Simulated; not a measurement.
# The cost of calculations on C4H9Cl3NTa

C4H9Cl3NTa has 18 atoms, and is taken here as neutral and with spin multiplicity 1. A run at the RPA@PBE/def2-SVP level (201 basis functions) finished in 12 s, on 4 threads of an Arm Neoverse V1, building on an earlier run. Every run below took under a minute.

Neighbour distances include: Ta–Cl 2.32 Å, Ta–N 1.76 Å, C–N 1.44 Å, C–C 1.54 Å. Single points, run with an electronic-structure code. Settings: no search from other starts; core potential; started from an earlier run. Hardware for each run: 4 threads of an Arm Neoverse V1.
- PBE-D4 (def2-SVP, 201 functions): 4.4 s; energy −1649.09511 hartree, HOMO–LUMO gap 3.83 eV
- r²SCAN-D4 (def2-TZVP, 360 functions): 17 s; energy −1650.43203 hartree, HOMO–LUMO gap 4.07 eV
- PBE0-D4 (def2-SVP, 201 functions): 6.5 s; energy −1649.18721 hartree, HOMO–LUMO gap 5.87 eV
- PBE-QIDH (def2-TZVP, 360 functions; 20 frozen orbitals): 27 s; energy −1649.49317 hartree
- MP2 (def2-SVP, 201 functions; 20 frozen orbitals): 6.0 s; energy −1647.15836 hartree, correlation energy −1.45556 hartree
- RPA@PBE (def2-SVP, 201 functions; 20 frozen orbitals): 12 s; energy −1647.86695 hartree, correlation energy −2.25670 hartree

No ratio to PBE-D4/def2-SVP is drawn for the higher levels, because of different settings or a start from an earlier run.

The RPA@PBE/def2-SVP run was launched with `dft run in.yaml --threads 4 --pin off --events-out ev --progress --plain --max-ram 4787MiB`.

Times are wall-clock times, each measured once on a host shared with other jobs, which makes it rough. The times of the program are those of a development build of December 2026. Results belong to these settings; their convergence is not shown here.
